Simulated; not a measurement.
C5H7ClO at 2 levels of theory: results, times and hardware

C5H7ClO (SMILES C=CC(=CCl)OC) has 14 atoms, and is taken here as neutral and with spin multiplicity 1. A run at the r²SCAN-D4/def2-SVP level (137 basis functions) took 5.7 s, on 2 threads of an Intel Xeon at 2.5 GHz (Skylake/Cascade Lake). Every run below took under ten seconds.

Neighbour distances: C–Cl 1.72 Å, C–O 1.36 to 1.41 Å, C–C 1.33 to 1.46 Å, C–H 1.08 to 1.09 Å. Single points, run with an electronic-structure code. Hardware for each run: 2 threads of an Intel Xeon at 2.5 GHz (Skylake/Cascade Lake).

Method     Basis                     Energy (hartree)  HOMO–LUMO gap (eV)  Wall time  Notes
r²SCAN-D4  def2-SVP (137 functions)  −729.58202        3.87                5.7 s      no search from other starts
HF         STO-3G (46 functions)     −719.43774        –                   0.83 s

No cost ratio is given, since the runs differ in settings.

The r²SCAN-D4/def2-SVP run was launched with:
    dft run input.yaml --threads 2 --pin off --max-ram 5220MiB --events-out events.jsonl --progress --plain --runs-dir runs

Times are wall-clock times, each measured once on a shared host, where other jobs can slow it. The program was a development build of December 2026, and later builds may differ in speed. Unless noted, its times include a search for a lower state from other starts. Results belong to these settings; their convergence is not shown here.
